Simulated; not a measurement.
# Timings for CrH2O4: HF and r²SCAN

CrH2O4 has 7 atoms, and is taken here as neutral and with spin multiplicity 3, which need not be its ground state. A run at the r²SCAN-D4/def2-SVP level (97 basis functions) finished in 6.0 s, on 2 threads of an Arm Neoverse V1. Every run below took under ten seconds.

Neighbour distances: Cr–O 1.67 to 1.78 Å, O–O 1.34 Å, O–H 0.96 Å. Single points, run with an electronic-structure code. Settings: unrestricted. Each run used 2 threads of an Arm Neoverse V1.
- r²SCAN-D4 (def2-SVP, 97 functions; no search from other starts): 6.0 s; energy −1345.99821 hartree
- HF (STO-3G, 40 functions): 3.3 s; energy −1328.96690 hartree

No ratio is drawn from the two times, since the runs differ in settings. ⟨S²⟩ of the unrestricted determinant reaches 3.00, against 2.00 for a pure spin state.

The r²SCAN-D4/def2-SVP run was launched with `dft run input.yaml --threads 2 --pin off --max-ram 5220MiB --events-out events.jsonl --progress --plain --runs-dir runs`.

Each time is the wall time of a single run on a shared host, where other jobs can slow it. The times of the program are those of a development build of December 2026. Unless noted, its times include a search for a lower state from other starts. Results belong to these settings; their convergence is not shown here.
